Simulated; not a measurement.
C2H2Ge at 10 levels of theory: results, times and hardware

C2H2Ge has 5 atoms, and is taken here as neutral and with spin multiplicity 1. A run at the CCSD(T)/def2-TZVP level (122 basis functions) finished in 8.1 s, on 1 thread of an Intel Xeon 6975P-C (Granite Rapids). Every run below took under ten seconds.

Neighbour distances: Ge–C 1.77 Å, C–C 1.28 Å, Ge–H 1.53 Å. Single points, computed with an electronic-structure code. Settings: def2-TZVP (122 functions). Each one ran with 1 thread of an Intel Xeon 6975P-C (Granite Rapids).

Method   Energy (hartree)  Correlation energy (hartree)  Wall time  Notes
PBE      −2153.83957       –                             1.5 s
SVWN5    −2150.38293       –                             0.87 s
r²SCAN   −2154.19628       –                             2.1 s
HF       −2152.11458       –                             0.84 s
B3LYP    −2154.30725       –                             1.3 s
PBE0-D4  −2153.89393       –                             1.4 s
ωB97M-V  −2154.10847       –                             4.8 s
B2PLYP   −2153.82064       –                             2.7 s      11 frozen orbitals
MP2      −2152.63704       −0.52244                      2.4 s      11 frozen orbitals
CCSD(T)  −2152.68201       −0.56741                      8.1 s      11 frozen orbitals

With matching settings and hardware, B2PLYP took about 2.1 times as long as B3LYP. No ratio to B3LYP is drawn for MP2 or CCSD(T), because of different settings or searches for a lower state. MP2 gives 92 % of the correlation energy of CCSD(T).

The CCSD(T) run was launched with:
    dft run molecule.yaml --threads 1 --pin off --max-ram 3480MiB --events-out events.jsonl --progress --plain --runs-dir runs

Each time is the wall time of a single run on a host shared with other jobs, which makes it rough. The times of the program are those of a development build of December 2026. Unless noted, its times include a search for a lower state from other starts. The results hold for the settings shown, and need not be converged.
